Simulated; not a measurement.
# The cost of calculations on C10H16CuNO2

C10H16CuNO2 has 30 atoms, and is taken here with a charge of +1 and with spin multiplicity 2. A run at the PBE0-D4/def2-SVP level (293 basis functions) needed 46 s, on 4 threads of an Arm Neoverse V2. Every run below took under a minute.

Neighbour distances include: Cu–O 1.95 Å, Cu–C 1.79 Å, C–O 1.27 Å, C–N 1.18 to 1.43 Å. Single points, computed with an electronic-structure code. Settings: def2-SVP (293 functions); unrestricted; no search from other starts. Hardware for each run: 4 threads of an Arm Neoverse V2.
- PBE-D4 (started from an earlier run): 14 s; energy −2234.59717 hartree
- PBE0-D4: 46 s; energy −2234.62980 hartree

No ratio is drawn from the two times, since the runs differ in settings.

The PBE0-D4 run was launched with `dft run in.yaml --threads 4 --pin off --events-out ev --progress --plain --max-ram 6963MiB`.

Each time is the wall time of a single run on a shared host, where other jobs can slow it. The program was a development build of December 2026, and later builds may differ in speed. The results hold for the settings shown, and need not be converged.
